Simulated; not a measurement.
Timings for CH2I: PBE, CCSD(T) and more

CH2I has 4 atoms, and is taken here with a charge of +1 and with spin multiplicity 1. A run at the CCSD(T)/def2-TZVPP level (109 basis functions) finished in 7.0 s, on 2 threads of an Arm Neoverse V1.

Neighbour distances: C–I 2.05 Å, I–H 1.63 Å, C–H 1.12 Å. Single points, computed with an electronic-structure code. Settings: def2-TZVPP (109 functions); core potential. Hardware for each run: 2 threads of an Arm Neoverse V1.

Method     Energy (hartree)  Correlation energy (hartree)  HOMO–LUMO gap (eV)  Wall time  Notes
PBE-D4     −336.48222        –                             –                   0.75 s
r²SCAN-D4  −336.63094        –                             –                   1.6 s
B3LYP-D4   −336.64297        –                             –                   0.85 s
PBE0-D4    −336.50316        –                             4.19                0.90 s
ωB97M-V    −336.49886        –                             –                   3.1 s
CCSD(T)    −335.88980        −0.64869                      –                   7.0 s      5 frozen orbitals

At the same numerical settings on the same kind of machine, ωB97M-V took about 1.9 times as long as r²SCAN-D4, and CCSD(T) about 4.2 times. No ratio to r²SCAN-D4 is drawn for B3LYP-D4 or PBE0-D4, because of a very short run.

The CCSD(T) run was launched with:
    dft run in.yaml --threads 2 --pin off --events-out ev --progress --plain --max-ram 4352MiB

Times are wall-clock times, each measured once on a host shared with other jobs, which makes it rough. The times of the program are those of a development build of December 2026. Unless noted, its times include a search for a lower state from other starts. The results hold for the settings shown, and need not be converged.
